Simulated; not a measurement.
# The cost of calculations on B2SiH5F

B2SiH5F (SMILES FB[BH2-][SiH2+]) has 9 atoms, and is taken here as neutral and with spin multiplicity 1. A run at the r²SCAN-D4/def2-SVP level (85 basis functions) needed 1.4 s, on 2 threads of an Arm Neoverse V1. Every run below took under ten seconds.

Neighbour distances include: B–Si 1.92 Å, B–F 1.34 Å, B–B 1.70 Å, Si–H 1.48 Å. Single points, computed with an electronic-structure code. Hardware for each run: 2 threads of an Arm Neoverse V1.
- r²SCAN-D4 (def2-SVP, 85 functions; no search from other starts): 1.4 s; energy −441.69245 hartree
- HF (STO-3G, 29 functions): 0.10 s; energy −435.25954 hartree

No cost ratio is given, since the runs differ in settings.

The r²SCAN-D4/def2-SVP run was launched with `dft run input.yaml --threads 2 --pin off --max-ram 4350MiB --events-out events.jsonl --progress --plain --runs-dir runs`.

Times are wall-clock times, each measured once on a host shared with other jobs, which makes it rough. The program was a development build of December 2026, and later builds may differ in speed. Unless noted, its times include a search for a lower state from other starts. Results belong to these settings; their convergence is not shown here.
